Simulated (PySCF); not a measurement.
# C5H9N: results and run times by method

C5H9N (SMILES CN1C=CCC1) has 15 atoms, and is taken here as neutral and with spin multiplicity 1. A TDDFT calculation at the PBE0/pcJ-1 level (252 basis functions) finished in 37 s in PySCF, on 1 thread of an Intel Xeon Platinum 8259CL (Cascade Lake). Every run below took under a minute.

Neighbour distances: C–N 1.39 to 1.46 Å, C–C 1.33 to 1.54 Å, C–H 1.07 to 1.10 Å. TDDFT calculation with polarisability, run with PySCF 2.14.0 (with in-house routines). Settings: pcJ-1 (252 functions); density fitting. PBE0 (1 singlet and 5 triplets) took 37 s on 1 thread of an Intel Xeon Platinum 8259CL (Cascade Lake). Result: lowest singlet excitation 5.46 eV, HOMO–LUMO gap 6.28 eV.

The geometry is the same as above. NMR calculation, run with PySCF 2.14.0 (with in-house routines). Settings: aug-pcSseg-1 (237 functions); density fitting. X3LYP took 41 s on 1 thread of an Intel Xeon Platinum 8259CL (Cascade Lake). Result: mean C shielding 104.3 ppm, mean H shielding 28.34 ppm, HOMO–LUMO gap 4.82 eV.

Times are wall-clock times, each measured once on a host shared with other jobs, which makes it rough. Results belong to these settings; their convergence is not shown here.
